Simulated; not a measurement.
# The cost of calculations on Ga15N16H2

The system is a supercell of composition Ga15N16H2 with a charge of −1 per cell. A run at the HSE06 level (33 atoms, 1×1×1 shifted k mesh) needed 29 s, on 8 threads of an Arm Neoverse V2, building on an earlier run. Every run below took under a minute.

Cell: 33 atoms, edges of 6.437, 6.437 and 10.487 Å, angles of 90°, 90° and 120°, 11.40 Å³ per atom. Single points with forces, run with an electronic-structure code. Settings: a 1×1×1 shifted k mesh; no spin polarisation. Hardware for each run: 8 threads of an Arm Neoverse V2.

| Method | Basis | Gap (eV) | Largest force (eV/Å) | Wall time | Notes |
| --- | --- | --- | --- | --- | --- |
| PBE | PAW (an earlier set), 550 eV | 3.70 | 0.025 | 4.0 s |  |
| r²SCAN | PAW (an earlier set), 500 eV | 4.18 | 0.342 | 5.0 s |  |
| HSE06 | PAW (an earlier set), 420 eV | 5.18 | 0.395 | 29 s | started from an earlier run; also populations and analysis of states |

No ratio to PBE is drawn for r²SCAN or HSE06, since the runs differ in settings. At one k point in this cell, the results of HSE06 may be off.

The HSE06 run was launched with `dft run input.yaml --threads 8 --pin off --max-ram 19783MiB --backend cpu --events-out ev --progress --plain --runs-dir out`.

Each time is the wall time of a single run on a shared host, where other jobs can slow it. The times of the program are those of a development build of December 2026. Gaps lie between the cell's highest filled and lowest empty level on the k mesh. The 1×1×1 mesh is coarse, and a denser one would cost more. The results hold for the settings shown, and need not be converged.
